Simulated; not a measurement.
# C2H8AlNO: results and run times by method

C2H8AlNO has 13 atoms, and is taken here as neutral and with spin multiplicity 1. A run at the CCSD(T)/def2-TZVPP level (278 basis functions) finished in 72 s, on 4 threads of an Intel Xeon 6975P-C (Granite Rapids).

Neighbour distances include: Al–N 2.02 Å, Al–C 1.96 Å, C–O 1.38 to 1.41 Å, C–N 1.53 Å. Single points, computed with an electronic-structure code. Each one ran with 4 threads of an Intel Xeon 6975P-C (Granite Rapids).

| Method | Basis | Energy (hartree) | Correlation energy (hartree) | HOMO–LUMO gap (eV) | Dipole (D) | Wall time | Notes |
| --- | --- | --- | --- | --- | --- | --- | --- |
| PBE-D4 | def2-TZVPP (278 functions) | −453.10124 | – | 4.78 | 3.92 | 2.4 s | also forces |
| r²SCAN-D4 | def2-TZVPP (278 functions) | −453.34714 | – | 5.48 | 3.96 | 3.5 s | also forces |
| PBE0-D4 | def2-TZVPP (278 functions) | −453.13964 | – | 6.80 | – | 2.3 s |  |
| ωB97M-V | def2-TZVPP (278 functions) | −453.38105 | – | 10.51 | 3.90 | 7.5 s | also forces |
| ωB97X-V | def2-TZVPP (278 functions) | −453.38777 | – | 11.01 | – | 4.9 s |  |
| B2PLYP | def2-TZVPP (278 functions) | −453.20322 | – | – | – | 6.0 s | 9 frozen orbitals |
| MP2 | def2-QZVPP (538 functions) | −452.64378 | −0.94684 | – | – | 19 s | 9 frozen orbitals |
| CCSD(T) | def2-TZVPP (278 functions) | −452.64431 | −0.96453 | – | – | 72 s | 9 frozen orbitals |

On like hardware and at like settings, r²SCAN-D4/def2-TZVPP took about 1.5 times as long as PBE-D4/def2-TZVPP, and ωB97M-V/def2-TZVPP about 3.2 times. No ratio to PBE-D4/def2-TZVPP is drawn for the other higher levels, since the runs differ in settings.

The CCSD(T)/def2-TZVPP run was launched with `dft run in.yaml --threads 4 --pin off --events-out ev --progress --plain --max-ram 10444MiB`.

Each time is the wall time of a single run on a shared host, where other jobs can slow it. The program was a development build of December 2026, and later builds may differ in speed. Unless noted, its times include a search for a lower state from other starts. The results hold for the settings shown, and need not be converged.
